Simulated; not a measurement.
Timings for CH4AlBNa: HF and r²SCAN

CH4AlBNa has 8 atoms, and is taken here as neutral and with spin multiplicity 2. A run at the r²SCAN-D4/def2-SVP level (81 basis functions) needed 6.0 s, on 1 thread of an Arm Neoverse V1. Every run below took under ten seconds.

Neighbour distances include: Na–Al 3.14 Å, Al–C 1.89 Å, Na–C 2.29 Å, Na–B 2.89 Å. Single points, run with an electronic-structure code. Settings: unrestricted. Each run used 1 thread of an Arm Neoverse V1.

Method     Basis                    Energy (hartree)  Wall time  Notes
r²SCAN-D4  def2-SVP (81 functions)  −469.72218        6.0 s      no search from other starts
HF         STO-3G (32 functions)    −462.87346        0.24 s

No cost ratio is given, since the runs differ in settings.

The r²SCAN-D4/def2-SVP run was launched with:
    dft run input.yaml --threads 1 --pin off --max-ram 2610MiB --events-out events.jsonl --progress --plain --runs-dir runs

Times are wall-clock times, each measured once on a host shared with other jobs, which makes it rough. The times of the program are those of a development build of December 2026. Unless noted, its times include a search for a lower state from other starts. The results hold for the settings shown, and need not be converged.
